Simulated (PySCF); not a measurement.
# What WP04 and PBE0 cost for C6H8FN

C6H8FN (SMILES CC=C(C)C(F)C#N) has 16 atoms, and is taken here as neutral and with spin multiplicity 1. An NMR calculation at the PBE0/pcSseg-1 level (176 basis functions) finished in 23 s in PySCF, on 1 thread of an Arm Neoverse V1. Every run below took under a minute.

Neighbour distances: C–F 1.38 Å, C–N 1.14 Å, C–C 1.33 to 1.52 Å, C–H 1.08 to 1.10 Å. NMR calculations, run with PySCF 2.14.0 (with in-house routines). Settings: density fitting. Each one ran with 1 thread of an Arm Neoverse V1.

| Method | Basis | Mean C shielding (ppm) | Mean H shielding (ppm) | HOMO–LUMO gap (eV) | Wall time | Notes |
| --- | --- | --- | --- | --- | --- | --- |
| PBE0 | pcSseg-1 (176 functions) | 103.8 | 28.81 | 7.23 | 23 s | also field gradients |
| WP04 | ANO-RCC-VDZP (152 functions) | 101.3 | 29.29 | 6.15 | 38 s |  |

No ratio is drawn from the two times, since the runs differ in settings.

Times are wall-clock times, each measured once on a shared host, where other jobs can slow it. Results belong to these settings; their convergence is not shown here.
